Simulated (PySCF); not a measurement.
# Timings for C5H10F2OSi: ωB97X-D and PBE0

C5H10F2OSi (SMILES CC1C[SiH2]C(F)C(F)O1) has 19 atoms, and is taken here as neutral and with spin multiplicity 1. An NMR calculation at the PBE0/pcSseg-1 level (210 basis functions) took 72 s in PySCF, on 1 thread of an Arm Neoverse N1. Every run below took under five minutes.

Neighbour distances include: Si–C 1.88 to 1.91 Å, C–F 1.38 to 1.39 Å, C–O 1.37 to 1.43 Å, C–C 1.51 to 1.53 Å. NMR calculations, run with PySCF 2.14.0 (with in-house routines). Settings: pcSseg-1 (210 functions); density fitting. Each run used 1 thread of an Arm Neoverse N1.
- PBE0 (continuum solvent, tetrahydrofuran): 72 s; mean C shielding 125.7 ppm, mean H shielding 28.34 ppm, HOMO–LUMO gap 8.90 eV
- ωB97X-D: 90 s; mean C shielding 126.0 ppm, mean H shielding 28.58 ppm, HOMO–LUMO gap 12.43 eV

No ratio is drawn from the two times, since the runs differ in settings.

Each time is the wall time of a single run on a host shared with other jobs, which makes it rough. Results belong to these settings; their convergence is not shown here.
